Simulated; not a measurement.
# What PBE and r²SCAN cost for Sr16Ti16O47

The system is a supercell of composition Sr16Ti16O47. A run at the r²SCAN level (79 atoms, 1×1×1 k mesh) needed 19 s, on 8 threads of an Arm Neoverse V1. Every run below took under a minute.

Cell: 79 atoms, edges of 11.134 Å, angles of 60°, 12.35 Å³ per atom. Single points with forces, computed with an electronic-structure code. Settings: no spin polarisation. Each run used 8 threads of an Arm Neoverse V1.

| Method | Basis | k mesh | Gap (eV) | Largest force (eV/Å) | Wall time |
| --- | --- | --- | --- | --- | --- |
| PBE | PAW (an earlier set), 420 eV | 1×1×1 shifted | 0.12 | 0.223 | 16 s |
| r²SCAN | PAW (an earlier set), 500 eV | 1×1×1 | 0.12 | 0.129 | 19 s |

No ratio is drawn from the two times, since the runs differ in settings.

The r²SCAN run was launched with `dft run input.yaml --threads 8 --pin off --max-ram 19783MiB --backend cpu --events-out ev --progress --plain --runs-dir out`.

Times are wall-clock times, each measured once on a shared host, where other jobs can slow it. The times of the program are those of a development build of December 2026. Gaps lie between the cell's highest filled and lowest empty level on the k mesh. Results belong to these settings; their convergence is not shown here.
